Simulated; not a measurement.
# NaSnNH4: results and run times by method

NaSnNH4 has 7 atoms, and is taken here as neutral and with spin multiplicity 1. A run at the CCSD(T)/def2-TZVPP level (169 basis functions) took 61 s, on 2 threads of an Intel Xeon Platinum 8259CL (Cascade Lake). Every run below took under five minutes.

Neighbour distances include: Na–Sn 2.89 Å, Sn–N 2.23 Å, Na–N 2.25 Å, Sn–H 1.76 Å. Single points, run with an electronic-structure code. Settings: def2-TZVPP (169 functions); core potential. Each one ran with 2 threads of an Intel Xeon Platinum 8259CL (Cascade Lake).
- PBE-D4: 2.6 s; energy −433.60363 hartree
- r²SCAN-D4: 4.2 s; energy −433.81151 hartree
- B3LYP-D4: 3.0 s; energy −433.89311 hartree
- PBE0-D4: 3.5 s; energy −433.63055 hartree, HOMO–LUMO gap 3.47 eV
- ωB97M-V: 10 s; energy −433.69559 hartree
- CCSD(T) (6 frozen orbitals): 61 s; energy −432.78890 hartree, correlation energy −0.77387 hartree

At the same numerical settings on the same kind of machine, r²SCAN-D4 took about 1.6 times as long as PBE-D4, ωB97M-V about 3.8 times and CCSD(T) about 23 times.

The CCSD(T) run was launched with `dft run in.yaml --threads 2 --pin off --events-out ev --progress --plain --max-ram 4352MiB`.

Times are wall-clock times, each measured once on a shared host, where other jobs can slow it. The program was a development build of December 2026, and later builds may differ in speed. Unless noted, its times include a search for a lower state from other starts. The results hold for the settings shown, and need not be converged.
